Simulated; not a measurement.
# What PBE and CCSD(T) cost for SiH4SeO

SiH4SeO has 7 atoms, and is taken here as neutral and with spin multiplicity 1. A run at the CCSD(T)/def2-TZVPP level (177 basis functions) finished in 67 s, on 2 threads of an Arm Neoverse V2. Every run below took under five minutes.

Neighbour distances: Se–O 1.80 Å, Si–O 1.66 Å, Se–H 1.48 Å, Si–H 1.48 to 1.49 Å. Single points, run with an electronic-structure code. Settings: def2-TZVPP (177 functions). Each run used 2 threads of an Arm Neoverse V2.

| Method | Energy (hartree) | Correlation energy (hartree) | HOMO–LUMO gap (eV) | Wall time | Notes |
| --- | --- | --- | --- | --- | --- |
| PBE-D4 | −2768.12860 | – | – | 2.2 s |  |
| r²SCAN-D4 | −2768.64479 | – | – | 4.3 s |  |
| B3LYP-D4 | −2768.79225 | – | – | 3.4 s |  |
| PBE0-D4 | −2768.23313 | – | 5.34 | 3.1 s |  |
| ωB97M-V | −2768.53464 | – | – | 11 s |  |
| CCSD(T) | −2766.71280 | −0.69254 | – | 67 s | 15 frozen orbitals |

With matching settings and hardware, r²SCAN-D4 took about 2.0 times as long as PBE-D4, ωB97M-V about 4.9 times and CCSD(T) about 31 times.

The CCSD(T) run was launched with `dft run in.yaml --threads 2 --pin off --events-out ev --progress --plain --max-ram 4352MiB`.

Times are wall-clock times, each measured once on a shared host, where other jobs can slow it. The program was a development build of December 2026, and later builds may differ in speed. Unless noted, its times include a search for a lower state from other starts. Results belong to these settings; their convergence is not shown here.
